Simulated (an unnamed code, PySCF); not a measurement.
C3H3BCl2: results and run times by method

C3H3BCl2 (SMILES C#CCB(Cl)Cl) has 9 atoms, and is taken here as neutral and with spin multiplicity 1.

Neighbour distances: B–Cl 1.75 Å, C–C 1.21 to 1.46 Å, B–C 1.58 Å, C–H 1.07 to 1.10 Å. NMR calculations, run with PySCF 2.14.0 (with in-house routines). Settings: pcSseg-2 (272 functions); density fitting.

Method  Mean C shielding (ppm)  Mean H shielding (ppm)  HOMO–LUMO gap (eV)  Wall time  Hardware
LDA     116.4                   28.47                   4.01                55 s       1 thread, Arm Neoverse N1
PBE     119.4                   28.88                   4.10                69 s       1 thread, Arm Neoverse N1
B3LYP   119.9                   29.15                   5.86                59 s       1 thread, Arm Neoverse N1
PBE0    123.6                   29.00                   6.26                25 s       1 thread, Intel Xeon 6975P-C (Granite Rapids)

On like hardware and at like settings, B3LYP took about 0.86 times as long as PBE. A ratio under one can come from fewer iterations or a quieter host. No ratio to PBE is drawn for PBE0, since the runs differ in hardware.

Another geometry was used too. Neighbour distances: B–Cl 1.76 Å, C–C 1.22 to 1.46 Å, B–C 1.59 Å, C–H 1.08 to 1.11 Å. Single points, computed with the unnamed code. Each one ran with 2 threads of an Intel Xeon at 2.7 GHz.

Method   Basis                       Energy (hartree)  Correlation energy (hartree)  Notes
MP2      def2-TZVPP (250 functions)  −1060.07432       −0.94239                      14 frozen orbitals
CCSD(T)  def2-SVP (107 functions)    −1059.47910       −0.81150                      14 frozen orbitals

Another geometry was used too. Neighbour distances: B–Cl 1.72 Å, C–C 1.20 to 1.45 Å, B–C 1.60 Å, C–H 1.05 to 1.09 Å. Single point, run with the unnamed code. Settings: def2-SVP (107 functions); no search from other starts. r²SCAN-D4 result: energy −1060.85457 hartree.

The MP2/def2-TZVPP run was launched with:
    dft run input.yaml --threads 2 --pin off --max-ram 4350MiB --events-out events.jsonl --progress --plain --runs-dir runs

Times are wall-clock times, each measured once on a shared host, where other jobs can slow it. The unnamed code was a development build of December 2026. The results hold for the settings shown, and need not be converged.
